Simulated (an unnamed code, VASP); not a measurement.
# The cost of calculations on Al3S4I

The system is a crystal of composition Al3S4I. A run at the r²SCAN level (8 atoms, 6×6×6 k mesh) took 11 min in VASP, with 1 MPI rank on an Intel Xeon.

Starting cell: 8 atoms, space group I4, edges of 6.622 Å, angles of 102.4°, 102.4° and 124.7°, 26.43 Å³ per atom. Relaxation of cell and atoms, run with the unnamed code. Settings: plane waves to 420 eV with PAW; a 3×3×3 k mesh; no spin polarisation; PBE. Result: relaxed volume 23.93 Å³/atom, gap 2.14 eV.

Another cell: 8 atoms, space group I4, edges of 6.385 Å, angles of 103.6°, 103.6° and 122°, 24.13 Å³ per atom. Single point with forces, stress and fields on a grid, run with VASP 6.6.1. Settings: plane waves to 550 eV with PAW (Al, I, S); a 6×6×6 k mesh; no spin polarisation. r²SCAN took 11 min with 1 MPI rank on an Intel Xeon. Result: gap 2.33 eV, pressure −1.7 GPa, largest force 0.157 eV/Å.

The time of r²SCAN includes a first step with PBE, which took 3.0 min.

Each step of the r²SCAN run was launched with `mpirun -np 1 vasp_std > vasp.out`.

Each time is the wall time of a single run on a host shared with other jobs, which makes it rough. The unnamed code was a development build of December 2026. Gaps are read on the k mesh, which can miss the band edges. Results belong to these settings; their convergence is not shown here.
